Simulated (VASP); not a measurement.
NaAg: results and run times by method

The system is a crystal of composition NaAg. A run at the r²SCAN level (2 atoms, 12×12×12 k mesh) needed 4.1 min in VASP, with 1 MPI rank on an AMD EPYC 7R13 (Zen 3). Every run below took under five minutes.

Cell: 2 atoms, space group Fm-3m, edges of 4.076 Å, angles of 60°, 23.94 Å³ per atom. Single points with field gradients, run with VASP 6.6.1. Settings: plane waves to 520 eV with PAW (Ag, Na_pv); a 12×12×12 k mesh; no spin polarisation. Each one ran with 1 MPI rank on an AMD EPYC 7R13 (Zen 3).

Method  Gap (eV)  Pressure (GPa)  Wall time
LDA     none      0.0             39 s
r²SCAN  none      2.3             4.1 min

At the same numerical settings on the same kind of machine, r²SCAN took about 6.3 times as long as LDA. The time of r²SCAN includes a first step with PBE, which took 32 s.

Each step of the r²SCAN run was launched with:
    mpirun -np 1 vasp_std > vasp.out

Times are wall-clock times, each measured once on a host shared with other jobs, which makes it rough. The results hold for the settings shown, and need not be converged.
